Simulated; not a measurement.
# How long does PBE0 take for C11H14Zr?

C11H14Zr has 26 atoms, and is taken here with a charge of +1 and with spin multiplicity 2. A run at the PBE0-D4/def2-SVP level (255 basis functions) needed 78 s, on 4 threads of an Arm Neoverse V2.

Neighbour distances: Zr–C 2.24 to 2.53 Å, C–C 1.42 to 1.43 Å, Zr–H 1.86 to 2.43 Å, C–H 1.09 to 1.13 Å. Single points, run with an electronic-structure code. Settings: def2-SVP (255 functions); unrestricted; no search from other starts; core potential. Each run used 4 threads of an Arm Neoverse V2.

| Method | Energy (hartree) | Wall time | Notes |
| --- | --- | --- | --- |
| PBE-D4 | −473.55691 | 21 s | started from an earlier run |
| BHLYP-D4 | −473.72376 | 45 s | started from an earlier run |
| PBE0-D4 | −473.57885 | 78 s |  |

No ratio to PBE-D4 is drawn for BHLYP-D4 or PBE0-D4, because of different settings or a start from an earlier run.

The PBE0-D4 run was launched with `dft run in.yaml --threads 4 --pin off --events-out ev --progress --plain --max-ram 6963MiB`.

Times are wall-clock times, each measured once on a host shared with other jobs, which makes it rough. The program was a development build of December 2026, and later builds may differ in speed. Results belong to these settings; their convergence is not shown here.
